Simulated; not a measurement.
# Timings for Ir2O3: PBE, CCSD(T) and more

Ir2O3 has 5 atoms, and is taken here as neutral and with spin multiplicity 1. A run at the CCSD(T)/def2-TZVP level (173 basis functions) finished in 4.2 min, on 4 threads of an Arm Neoverse V1, building on an earlier run.

Neighbour distances: Ir–Ir 2.51 Å, Ir–O 1.71 to 1.93 Å. Single points, run with an electronic-structure code. Settings: def2-TZVP (173 functions); no search from other starts; core potential; started from an earlier run. Each run used 4 threads of an Arm Neoverse V1.

| Method | Energy (hartree) | Correlation energy (hartree) | HOMO–LUMO gap (eV) | Dipole (D) | Wall time | Notes |
| --- | --- | --- | --- | --- | --- | --- |
| LDA | −432.58019 | – | 0.60 | – | 1.2 s |  |
| PBE-D4 | −434.32049 | – | 0.67 | 4.27 | 2.3 s | also forces |
| r²SCAN-D4 | −434.40526 | – | 0.90 | – | 4.4 s |  |
| HSE06-D4 | −434.10639 | – | 1.85 | – | 2.8 s |  |
| PBE0-D4 | −434.11441 | – | 2.62 | – | 3.7 s |  |
| B2PLYP | −433.92422 | – | – | – | 6.5 s | 3 frozen orbitals |
| RPA@PBE | −433.61254 | −2.40721 | – | – | 6.0 s | 3 frozen orbitals |
| CCSD(T) | −433.09082 | −1.73105 | – | – | 4.2 min | 3 frozen orbitals |

No ratio to PBE-D4 is drawn for the higher levels, since the runs differ in settings. The T1 diagnostic reaches 0.071, so coupled cluster is less dependable here than usual.

The CCSD(T) run was launched with `dft run in.yaml --threads 4 --pin off --events-out ev --progress --plain --max-ram 4787MiB`.

Times are wall-clock times, each measured once on a shared host, where other jobs can slow it. The program was a development build of December 2026, and later builds may differ in speed. The results hold for the settings shown, and need not be converged.
